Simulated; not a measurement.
# PdAu3: results and run times by method

PdAu3 has 4 atoms, and is taken here as neutral and with spin multiplicity 2. A run at the RPA@PBE/def2-TZVP level (160 basis functions) needed 13 s, on 4 threads of an Arm Neoverse V2, building on an earlier run.

Neighbour distances: Au–Au 2.64 Å, Pd–Au 2.65 to 2.72 Å. Single points, computed with an electronic-structure code. Settings: unrestricted; no search from other starts; core potential. Each one ran with 4 threads of an Arm Neoverse V2.

| Method | Basis | Energy (hartree) | Correlation energy (hartree) | Dipole (D) | Wall time | Notes |
| --- | --- | --- | --- | --- | --- | --- |
| PBE-D4 | def2-TZVP (160 functions) | −535.35574 | – | – | 5.5 s | started from an earlier run |
| revPBE-D4 | def2-TZVP (160 functions) | −535.53285 | – | – | 5.0 s | started from an earlier run |
| B97M-V | def2-TZVP (160 functions) | −535.14364 | – | – | 21 s | started from an earlier run |
| r²SCAN-D4 | def2-TZVP (160 functions) | −535.41720 | – | 0.91 | 13 s | started from an earlier run; also forces |
| HF | def2-TZVP (160 functions) | −531.47446 | – | – | 14 s | started from an earlier run |
| CAM-B3LYP-D4 | def2-TZVP (160 functions) | −534.99844 | – | – | 23 s | started from an earlier run |
| HSE06 | def2-mTZVP (141 functions) | −535.14365 | – | – | 9.0 s |  |
| PBE0-D4 | def2-TZVP (160 functions) | −535.16834 | – | – | 11 s | started from an earlier run |
| PBE-QIDH | def2-TZVP (160 functions) | −534.46031 | – | – | 18 s | no frozen orbitals; started from an earlier run |
| MP2 | def2-TZVP (160 functions) | −533.25297 | −1.77851 | – | 11 s | no frozen orbitals; started from an earlier run |
| RPA@PBE | def2-TZVP (160 functions) | −533.64111 | −2.29009 | – | 13 s | no frozen orbitals; started from an earlier run |

No ratio to PBE-D4/def2-TZVP is drawn for the higher levels, because of different settings or a start from an earlier run.

The RPA@PBE/def2-TZVP run was launched with `dft run in.yaml --threads 4 --pin off --events-out ev --progress --plain --max-ram 3916MiB`.

Each time is the wall time of a single run on a host shared with other jobs, which makes it rough. The program was a development build of December 2026, and later builds may differ in speed. The results hold for the settings shown, and need not be converged.
